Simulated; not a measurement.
# What PBE and RPA@PBE cost for MoSi6

MoSi6 has 7 atoms, and is taken here with a charge of −1 and with spin multiplicity 2. A run at the RPA@PBE/def2-TZVPD level (298 basis functions) needed 24 s, on 4 threads of an Arm Neoverse V1, building on an earlier run. Every run below took under five minutes.

Neighbour distances: Mo–Si 2.44 to 2.67 Å, Si–Si 2.34 Å. Single points, run with an electronic-structure code. Settings: def2-TZVPD (298 functions); unrestricted; no search from other starts; core potential; started from an earlier run. Hardware for each run: 4 threads of an Arm Neoverse V1.

| Method | Energy (hartree) | Correlation energy (hartree) | Wall time | Notes |
| --- | --- | --- | --- | --- |
| PBE-D4 | −1804.50555 | – | 15 s | also forces |
| r²SCAN-D4 | −1805.18345 | – | 36 s |  |
| PBE0-D4 | −1804.57620 | – | 34 s |  |
| r²SCAN0-D4 | −1805.08212 | – | 62 s |  |
| PBE-QIDH | −1803.95042 | – | 58 s | 30 frozen orbitals |
| MP2 | −1802.28018 | −1.20572 | 30 s | 30 frozen orbitals |
| RPA@PBE | −1802.75504 | −1.79117 | 24 s | 30 frozen orbitals |

No ratio to PBE-D4 is drawn for the higher levels, since the runs differ in settings. ⟨S²⟩ of the unrestricted determinant reaches 1.79, against 0.75 for a pure spin state.

The RPA@PBE run was launched with `dft run in.yaml --threads 4 --pin off --events-out ev --progress --plain --max-ram 8704MiB`.

Times are wall-clock times, each measured once on a host shared with other jobs, which makes it rough. The program was a development build of December 2026, and later builds may differ in speed. Results belong to these settings; their convergence is not shown here.
